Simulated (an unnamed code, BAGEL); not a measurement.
How long does PBE0 take for Si2NH5Cl?

Si2NH5Cl (SMILES [SiH2]N[SiH2]Cl) has 9 atoms, and is taken here as neutral and with spin multiplicity 4, which need not be its ground state. A run at the PBE0/def2-TZVPD level (214 basis functions) needed 9.6 s in the unnamed code, on 2 threads of an Intel Xeon 6975P-C (Granite Rapids). Every run below took under ten seconds.

Neighbour distances: Si–Cl 2.09 Å, Si–N 1.73 to 1.76 Å, Si–H 1.48 to 1.50 Å, N–H 1.02 Å. Single point, run with the unnamed code. Settings: def2-TZVPD (214 functions); unrestricted. PBE0 took 9.6 s on 2 threads of an Intel Xeon 6975P-C (Granite Rapids). Result: energy −1096.35842 hartree.

Another geometry was used too. Neighbour distances: Si–Cl 2.06 Å, Si–N 1.71 to 1.74 Å, Si–H 1.48 to 1.49 Å, N–H 1.01 Å. Single point, run with BAGEL 1.2.2. Settings: 6-31G* (78 functions); unrestricted; density fitting with qzvpp-jkfit. HF took 5.1 s on 1 thread of an Arm Neoverse V1. Result: energy −1094.48355 hartree, dipole 2.80 D.

The PBE0/def2-TZVPD run was launched with:
    dft run input.yaml --threads 2 --pin off --max-ram 4350MiB --events-out events.jsonl --progress --plain --runs-dir runs

Times are wall-clock times, each measured once on a host shared with other jobs, which makes it rough. The times of the unnamed code are those of a development build of December 2026. Unless noted, its times include a search for a lower state from other starts. Results belong to these settings; their convergence is not shown here.
